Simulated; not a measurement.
What PBE and PBE0 cost for GeSiH3Cl3

GeSiH3Cl3 has 8 atoms, and is taken here with a charge of +1 and with spin multiplicity 2. A run at the PBE0-D4/def2-TZVP level (214 basis functions) took 13 s, on 4 threads of an Intel Xeon at 2.5 GHz. Every run below took under a minute.

Neighbour distances: Ge–Cl 2.17 Å, Ge–Si 2.39 Å, Si–H 1.50 Å. Single points, computed with an electronic-structure code. Settings: def2-TZVP (214 functions); unrestricted; no search from other starts. Each one ran with 4 threads of an Intel Xeon at 2.5 GHz.

Method      Energy (hartree)  Wall time  Notes
PBE-D4      −3747.69950       6.5 s      started from an earlier run
PBE0-D4     −3747.87658       13 s
r²SCAN0-D4  −3748.54551       17 s       started from an earlier run

No ratio to PBE-D4 is drawn for PBE0-D4 or r²SCAN0-D4, because of different settings or a start from an earlier run.

The PBE0-D4 run was launched with:
    dft run in.yaml --threads 4 --pin off --events-out ev --progress --plain --max-ram 4787MiB

Times are wall-clock times, each measured once on a host shared with other jobs, which makes it rough. The times of the program are those of a development build of December 2026. Results belong to these settings; their convergence is not shown here.
